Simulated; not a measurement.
# C3H11GeN: results and run times by method

C3H11GeN has 16 atoms, and is taken here with a charge of −1 and with spin multiplicity 2. A run at the revPBE0/6-31G level (85 basis functions) finished in 15 s, on 4 threads of an Arm Neoverse V1. Every run below took under a minute.

Neighbour distances: Ge–N 1.85 Å, Ge–C 1.95 to 1.96 Å, N–H 1.01 Å, C–H 1.09 Å. Single points, run with an electronic-structure code. Each one ran with 4 threads of an Arm Neoverse V1.
- RPBE-D3(BJ)-ATM (def2-TZVPD, 301 functions; unrestricted; scalar-relativistic): 19 s; energy −2269.96980 hartree
- revPBE0 (6-31G, 85 functions; restricted open-shell): 15 s; energy −2252.00420 hartree

No cost ratio is given, since the runs differ in settings.

The revPBE0/6-31G run was launched with `dft run in.yaml --threads 4 --pin off --events-out ev --progress --plain --max-ram 11315MiB`.

Each time is the wall time of a single run on a shared host, where other jobs can slow it. The program was a development build of December 2026, and later builds may differ in speed. Unless noted, its times include a search for a lower state from other starts. The results hold for the settings shown, and need not be converged.
